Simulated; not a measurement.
C7H21CuN3PS: results and run times by method

C7H21CuN3PS has 34 atoms, and is taken here as neutral and with spin multiplicity 1. A run at the RPA@PBE/def2-SVP level (312 basis functions) finished in 21 s, on 6 threads of an Intel Xeon at 2.7 GHz, building on an earlier run.

Neighbour distances include: Cu–S 2.14 Å, Cu–P 2.17 Å, P–N 1.70 to 1.73 Å, C–S 1.84 Å. Single points, computed with an electronic-structure code. Settings: no search from other starts. Each run used 6 threads of an Intel Xeon at 2.7 GHz.

Method     Basis                      Energy (hartree)  Correlation energy (hartree)  HOMO–LUMO gap (eV)  Wall time  Notes
PBE-D4     def2-SVP (312 functions)   −2821.84191       –                             3.01                7.5 s      started from an earlier run
r²SCAN-D4  def2-TZVP (555 functions)  −2823.65656       –                             3.26                21 s       started from an earlier run
HF         6-31G (185 functions)      −2817.23328       –                             10.11               4.7 s
B3LYP-D4   6-31G (185 functions)      −2823.34560       –                             4.41                6.5 s
PBE0-D4    def2-SVP (312 functions)   −2821.97148       –                             4.91                15 s       started from an earlier run
MP2        def2-SVP (312 functions)   −2819.20368       −2.11807                      –                   18 s       29 frozen orbitals; started from an earlier run
RPA@PBE    def2-SVP (312 functions)   −2820.29685       −3.35065                      –                   21 s       29 frozen orbitals; started from an earlier run

On like hardware and at like settings, B3LYP-D4/6-31G took about 1.4 times as long as HF/6-31G. No ratio to HF/6-31G is drawn for PBE0-D4/def2-SVP, MP2/def2-SVP or RPA@PBE/def2-SVP, since the runs differ in settings.

The RPA@PBE/def2-SVP run was launched with:
    dft run in.yaml --threads 6 --pin off --events-out ev --progress --plain --max-ram 7833MiB

Times are wall-clock times, each measured once on a host shared with other jobs, which makes it rough. The times of the program are those of a development build of December 2026. Results belong to these settings; their convergence is not shown here.
